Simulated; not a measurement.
# Mg7O7: results and run times by method

Mg7O7 has 14 atoms, and is taken here as neutral and with spin multiplicity 3, which need not be its ground state. A run at the PBE0-D4/def2-SVP level (224 basis functions) took 71 s, on 4 threads of an Arm Neoverse V2. Every run below took under ten minutes.

Neighbour distances: Mg–Mg 3.41 to 3.46 Å, Mg–O 1.81 to 1.82 Å. Single points, computed with an electronic-structure code. Settings: def2-SVP (224 functions); unrestricted; no search from other starts. Each one ran with 4 threads of an Arm Neoverse V2.

| Method | Energy (hartree) | Wall time | Notes |
| --- | --- | --- | --- |
| PBE-D4 | −1925.30198 | 1.9 min | started from an earlier run |
| r²SCAN-D4 | −1926.25905 | 7.6 min | started from an earlier run |
| PBE0-D4 | −1925.35691 | 71 s |  |

No ratio to PBE-D4 is drawn for r²SCAN-D4 or PBE0-D4, because of different settings or a start from an earlier run.

The PBE0-D4 run was launched with `dft run in.yaml --threads 4 --pin off --events-out ev --progress --plain --max-ram 6963MiB`.

Each time is the wall time of a single run on a shared host, where other jobs can slow it. The program was a development build of December 2026, and later builds may differ in speed. The results hold for the settings shown, and need not be converged.
